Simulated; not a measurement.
# C6H14OS at 8 levels of theory: results, times and hardware

C6H14OS has 22 atoms, and is taken here with a charge of +1 and with spin multiplicity 2. A run at the CCSD(T)/def2-TZVPP level (455 basis functions) needed 3.1 min, on one NVIDIA H100 GPU and 4 threads of an AMD EPYC 7R13 (Zen 3). Every run below took under five minutes.

Neighbour distances: S–O 1.49 Å, C–S 1.81 Å, C–C 1.52 Å, C–H 1.09 Å. Single points, computed with an electronic-structure code. Settings: unrestricted. Each one ran with one NVIDIA H100 GPU and 4 threads of an AMD EPYC 7R13 (Zen 3).

| Method | Basis | Energy (hartree) | Correlation energy (hartree) | Wall time | Notes |
| --- | --- | --- | --- | --- | --- |
| PBE-D4 | def2-TZVPP (455 functions) | −709.73021 | – | 5.5 s |  |
| r²SCAN-D4 | def2-TZVPP (455 functions) | −710.09010 | – | 4.9 s |  |
| B3LYP-D4 | def2-TZVPP (455 functions) | −710.34570 | – | 3.6 s |  |
| PBE0-D4 | def2-TZVPP (455 functions) | −709.79553 | – | 3.2 s |  |
| ωB97M-V | def2-TZVPP (455 functions) | −710.10317 | – | 6.0 s |  |
| B2PLYP | def2-TZVPP (455 functions) | −709.87835 | – | 4.6 s | 12 frozen orbitals |
| MP2 | def2-QZVPP (889 functions) | −709.12368 | −1.51532 | 8.0 s | 12 frozen orbitals |
| CCSD(T) | def2-TZVPP (455 functions) | −709.15686 | −1.57529 | 3.1 min | 12 frozen orbitals |

No ratio to PBE-D4/def2-TZVPP is drawn for the higher levels, because of different settings or searches for a lower state.

The CCSD(T)/def2-TZVPP run was launched with `dft run in.yaml --threads 4 --pin off --events-out ev --progress --plain --max-ram 63488MiB --backend cuda --devices 0, --max-vram 37GiB`.

Each time is the wall time of a single run on a host shared with other jobs, which makes it rough. Other jobs may have used the GPU too. The times of the program are those of a development build of December 2026. Unless noted, its times include a search for a lower state from other starts. Results belong to these settings; their convergence is not shown here.
